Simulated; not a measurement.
C2H6O2: results and run times by method

C2H6O2 (SMILES CC=O.O) has 10 atoms, and is taken here as neutral and with spin multiplicity 1. A run at the CCSD(T)/def2-TZVPPD level (256 basis functions) took 2.2 min, on 4 threads of an Arm Neoverse V1.

Neighbour distances: C–O 1.21 Å, C–C 1.49 Å, O–H 0.96 to 0.97 Å, C–H 1.09 to 1.11 Å. No bond of normal length joins H2O and C2H4O, which come within 1.92 Å. Single points, run with an electronic-structure code. Each run used 4 threads of an Arm Neoverse V1.

Method     Basis                        Energy (hartree)  Correlation energy (hartree)  HOMO–LUMO gap (eV)  Wall time  Notes
PBE-D4     def2-TZVPPD (256 functions)  −230.10410        –                             –                   1.8 s
revPBE-D4  def2-TZVPPD (256 functions)  −230.31472        –                             –                   1.8 s
B97M-V     def2-TZVPPD (256 functions)  −230.32021        –                             –                   7.0 s
r²SCAN-D4  def2-TZVPPD (256 functions)  −230.24225        –                             –                   3.3 s
HF         STO-3G (26 functions)        −225.91200        –                             –                   0.10 s
HSE06-D4   def2-TZVPPD (256 functions)  −230.09832        –                             –                   2.1 s
PBE0-D4    def2-TZVPPD (256 functions)  −230.11028        –                             6.89                2.2 s
ωB97M-V    def2-TZVPPD (256 functions)  −230.27486        –                             –                   6.5 s
B2PLYP     def2-TZVPPD (256 functions)  −230.19881        –                             –                   4.6 s      4 frozen orbitals
MP2        def2-QZVPPD (456 functions)  −229.95339        −0.89201                      –                   30 s       4 frozen orbitals
CCSD(T)    def2-TZVPPD (256 functions)  −229.94384        −0.89226                      –                   2.2 min    4 frozen orbitals

With matching settings and hardware, ωB97M-V/def2-TZVPPD took about 3.7 times as long as PBE-D4/def2-TZVPPD, B2PLYP/def2-TZVPPD about 2.6 times and CCSD(T)/def2-TZVPPD about 76 times. No ratio to PBE-D4/def2-TZVPPD is drawn for MP2/def2-QZVPPD, since the runs differ in settings.

The CCSD(T)/def2-TZVPPD run was launched with:
    dft run in.yaml --threads 4 --pin off --events-out ev --progress --plain --max-ram 9574MiB

Each time is the wall time of a single run on a shared host, where other jobs can slow it. The times of the program are those of a development build of December 2026. Unless noted, its times include a search for a lower state from other starts. The results hold for the settings shown, and need not be converged.
